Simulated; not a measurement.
# Li5Al3: results and run times by method

Li5Al3 has 8 atoms, and is taken here as neutral and with spin multiplicity 1. A run at the CCSD(T)/def2-TZVPP level (221 basis functions) finished in 54 s, on 4 threads of an Arm Neoverse V2, building on an earlier run. Every run below took under a minute.

Neighbour distances: Al–Al 2.49 to 2.60 Å, Li–Al 2.67 to 2.79 Å, Li–Li 2.99 to 3.19 Å. Single points, run with an electronic-structure code. Settings: no search from other starts; started from an earlier run. Each one ran with 4 threads of an Arm Neoverse V2.
- BLYP-D4 (def2-TZVP, 181 functions): 2.1 s; energy −764.92039 hartree, HOMO–LUMO gap 0.70 eV
- PBE-D4 (def2-TZVP, 181 functions; also forces): 2.3 s; energy −764.43123 hartree, HOMO–LUMO gap 0.69 eV, dipole 4.67 D
- B97M-V (def2-TZVP, 181 functions): 8.0 s; energy −764.87658 hartree, HOMO–LUMO gap 0.86 eV
- r²SCAN-D4 (def2-TZVP, 181 functions): 4.4 s; energy −764.82370 hartree, HOMO–LUMO gap 0.79 eV
- PBE0-D4 (def2-TZVP, 181 functions): 3.0 s; energy −764.50381 hartree, HOMO–LUMO gap 1.80 eV
- CCSD(T) (def2-TZVPP, 221 functions; 15 frozen orbitals): 54 s; energy −763.53399 hartree, correlation energy −0.56524 hartree

No ratio to PBE-D4/def2-TZVP is drawn for the higher levels, since the runs differ in settings.

The CCSD(T)/def2-TZVPP run was launched with `dft run in.yaml --threads 4 --pin off --events-out ev --progress --plain --max-ram 3916MiB`.

Each time is the wall time of a single run on a shared host, where other jobs can slow it. The program was a development build of December 2026, and later builds may differ in speed. Results belong to these settings; their convergence is not shown here.
